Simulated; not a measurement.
# What PBE and CCSD(T) cost for CH10AlNSi2

CH10AlNSi2 has 15 atoms, and is taken here as neutral and with spin multiplicity 1. A run at the CCSD(T)/def2-TZVPP level (328 basis functions) needed 4.4 s, on one NVIDIA H100 GPU and 2 threads of an AMD EPYC 7R13 (Zen 3).

Neighbour distances include: Al–Si 2.38 to 2.45 Å, Si–N 1.89 Å, Si–C 1.88 Å, Al–N 2.03 Å. Single points, run with an electronic-structure code. Each run used one NVIDIA H100 GPU and 2 threads of an AMD EPYC 7R13 (Zen 3).

| Method | Basis | Energy (hartree) | Correlation energy (hartree) | HOMO–LUMO gap (eV) | Dipole (D) | Wall time | Notes |
| --- | --- | --- | --- | --- | --- | --- | --- |
| PBE-D4 | def2-TZVPP (328 functions) | −919.81965 | – | 4.06 | 3.32 | 2.3 s | also forces |
| r²SCAN-D4 | def2-TZVPP (328 functions) | −920.24610 | – | 4.57 | 3.38 | 2.7 s | also forces |
| B3LYP-D4 | def2-TZVPP (328 functions) | −920.47606 | – | 5.44 | 3.22 | 2.8 s | also forces |
| PBE0-D4 | def2-TZVPP (328 functions) | −919.91623 | – | 5.81 | – | 2.0 s |  |
| ωB97X-V | def2-TZVPP (328 functions) | −920.22237 | – | 9.86 | – | 3.0 s |  |
| B2PLYP | def2-TZVPP (328 functions) | −919.92891 | – | – | – | 2.5 s | 17 frozen orbitals |
| MP2 | def2-QZVPP (624 functions) | −918.82570 | −0.78382 | – | – | 3.9 s | 17 frozen orbitals |
| CCSD(T) | def2-TZVPP (328 functions) | −918.84995 | −0.83729 | – | – | 4.4 s | 17 frozen orbitals |

No ratio to PBE-D4/def2-TZVPP is drawn for the higher levels, because of different settings or a GPU on a shared host.

The CCSD(T)/def2-TZVPP run was launched with `dft run in.yaml --threads 2 --pin off --events-out ev --progress --plain --max-ram 22528MiB --backend cuda --devices 0, --max-vram 18GiB`.

Each time is the wall time of a single run on a host shared with other jobs, which makes it rough. Other jobs may have used the GPU too. The times of the program are those of a development build of December 2026. Unless noted, its times include a search for a lower state from other starts. Results belong to these settings; their convergence is not shown here.
